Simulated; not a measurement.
The cost of calculations on InHO2

InHO2 has 4 atoms, and is taken here with a charge of +1 and with spin multiplicity 4, which need not be its ground state. A run at the BCCD(T)/def2-SVP level (59 basis functions) needed 62 s, on 1 thread of an AMD EPYC 7R13 (Zen 3).

Neighbour distances: In–O 2.00 Å, In–H 1.69 Å. Single points, run with an electronic-structure code. Settings: def2-SVP (59 functions); core potential. Each one ran with 1 thread of an AMD EPYC 7R13 (Zen 3).

Method   Energy (hartree)  Correlation energy (hartree)  Wall time  Notes
BLYP     −340.46956        –                             16 s       unrestricted
PBE      −340.36699        –                             14 s       unrestricted
r²SCAN   −340.51423        –                             36 s       unrestricted; also forces
HF       −338.93656        –                             7.0 s      unrestricted
B3LYP    −340.57209        –                             4.2 s      unrestricted
PBE0     −340.34380        –                             5.5 s      unrestricted; also forces
ωB97M-V  −340.39191        –                             51 s       unrestricted; also forces
B2PLYP   −340.08462        –                             21 s       11 frozen orbitals; unrestricted
RPA@PBE  −339.47029        −0.67256                      14 s       11 frozen orbitals; unrestricted
BCCD(T)  −339.27646        −0.35111                      62 s       11 frozen orbitals; restricted open-shell

No ratio to PBE is drawn for the higher levels, because of different settings or searches for a lower state. The T1 diagnostic reaches 0.059, so coupled cluster is less dependable here than usual.

The BCCD(T) run was launched with:
    dft run in.yaml --threads 1 --pin off --events-out ev --progress --plain --max-ram 2560MiB --backend cpu

Times are wall-clock times, each measured once on a host shared with other jobs, which makes it rough. The times of the program are those of a development build of December 2026. Unless noted, its times include a search for a lower state from other starts. The results hold for the settings shown, and need not be converged.
